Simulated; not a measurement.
# What revPBE and PBE0 cost for BSiH5SO

BSiH5SO has 9 atoms, and is taken here as neutral and with spin multiplicity 1. A geometry optimisation at the PBE0-D4/6-31G* level (78 basis functions) finished in 50 s, on 2 threads of an Arm Neoverse V2.

Neighbour distances at the start include: Si–O 1.65 Å, B–S 1.98 Å, B–O 1.46 Å, S–H 1.42 Å. Geometry optimisations, run with an electronic-structure code. Settings: 6-31G* (78 functions); unrestricted. Each run used 2 threads of an Arm Neoverse V2.

| Method | Energy (hartree) | Dipole (D) | Wall time |
| --- | --- | --- | --- |
| revPBE | −790.65194 | 1.93 | 58 s |
| PBE0-D4 | −790.44738 | 1.96 | 50 s |

No ratio is drawn from the two times, because of possibly different numbers of steps.

The PBE0-D4 run was launched with `dft run input.yaml --threads 2 --pin off --max-ram 3072MiB --backend cpu --events-out ev --progress --plain --runs-dir out`.

Each time is the wall time of a single run on a shared host, where other jobs can slow it. The program was a development build of December 2026, and later builds may differ in speed. Unless noted, its times include a search for a lower state from other starts. The results hold for the settings shown, and need not be converged.
